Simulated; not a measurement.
What PBE and PBE0 cost for C2H8CuF2N2

C2H8CuF2N2 has 15 atoms, and is taken here with a charge of +1 and with spin multiplicity 3, which need not be its ground state. A run at the PBE0-D4/def2-TZVP level (279 basis functions) finished in 97 s, on 4 threads of an Arm Neoverse V1. Every run below took under five minutes.

Neighbour distances include: Cu–F 1.82 Å, Cu–N 2.08 Å, C–N 1.46 Å, C–C 1.53 Å. Single points, computed with an electronic-structure code. Settings: def2-TZVP (279 functions); unrestricted; no search from other starts. Each run used 4 threads of an Arm Neoverse V1.

Method      Energy (hartree)  Wall time  Notes
PBE-D4      −2029.98633       11 s       started from an earlier run
PBE0-D4     −2029.96876       97 s
r²SCAN0-D4  −2030.31617       2.3 min    started from an earlier run

No ratio to PBE-D4 is drawn for PBE0-D4 or r²SCAN0-D4, because of different settings or a start from an earlier run.

The PBE0-D4 run was launched with:
    dft run in.yaml --threads 4 --pin off --events-out ev --progress --plain --max-ram 4787MiB

Each time is the wall time of a single run on a shared host, where other jobs can slow it. The times of the program are those of a development build of December 2026. Results belong to these settings; their convergence is not shown here.
